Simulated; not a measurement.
Timings for CH6AsBOSi: PBE, CCSD(T) and more

CH6AsBOSi (SMILES BC1O[AsH][SiH2]1) has 11 atoms, and is taken here as neutral and with spin multiplicity 1. A run at the CCSD(T)/def2-TZVPP level (267 basis functions) needed 2.1 min, on 4 threads of an Intel Xeon Platinum 8581C (Emerald Rapids). Every run below took under five minutes.

Neighbour distances include: Si–As 2.38 Å, As–O 1.83 Å, Si–C 1.98 Å, C–O 1.42 Å. Single points, run with an electronic-structure code. Hardware for each run: 4 threads of an Intel Xeon Platinum 8581C (Emerald Rapids).

Method     Basis                       Energy (hartree)  Correlation energy (hartree)  HOMO–LUMO gap (eV)  Dipole (D)  Wall time  Notes
PBE-D4     def2-TZVPP (267 functions)  −2666.52509       –                             3.52                2.12        1.9 s      also forces
r²SCAN-D4  def2-TZVPP (267 functions)  −2667.06515       –                             4.00                2.11        3.2 s      also forces
B3LYP-D4   def2-TZVPP (267 functions)  −2667.26439       –                             5.23                2.24        4.0 s      also forces
PBE0-D4    def2-TZVPP (267 functions)  −2666.62619       –                             5.63                –           2.5 s
ωB97X-V    def2-TZVPP (267 functions)  −2666.88280       –                             9.94                –           6.0 s
B2PLYP     def2-TZVPP (267 functions)  −2666.56712       –                             –                   –           4.5 s      17 frozen orbitals
MP2        def2-QZVPP (510 functions)  −2665.33572       −1.22304                      –                   –           28 s       17 frozen orbitals
CCSD(T)    def2-TZVPP (267 functions)  −2665.02760       −0.97560                      –                   –           2.1 min    17 frozen orbitals

With matching settings and hardware, r²SCAN-D4/def2-TZVPP took about 1.7 times as long as PBE-D4/def2-TZVPP, and B3LYP-D4/def2-TZVPP about 2.2 times. No ratio to PBE-D4/def2-TZVPP is drawn for the other higher levels, since the runs differ in settings.

The CCSD(T)/def2-TZVPP run was launched with:
    dft run in.yaml --threads 4 --pin off --events-out ev --progress --plain --max-ram 10444MiB

Times are wall-clock times, each measured once on a host shared with other jobs, which makes it rough. The program was a development build of December 2026, and later builds may differ in speed. Unless noted, its times include a search for a lower state from other starts. The results hold for the settings shown, and need not be converged.
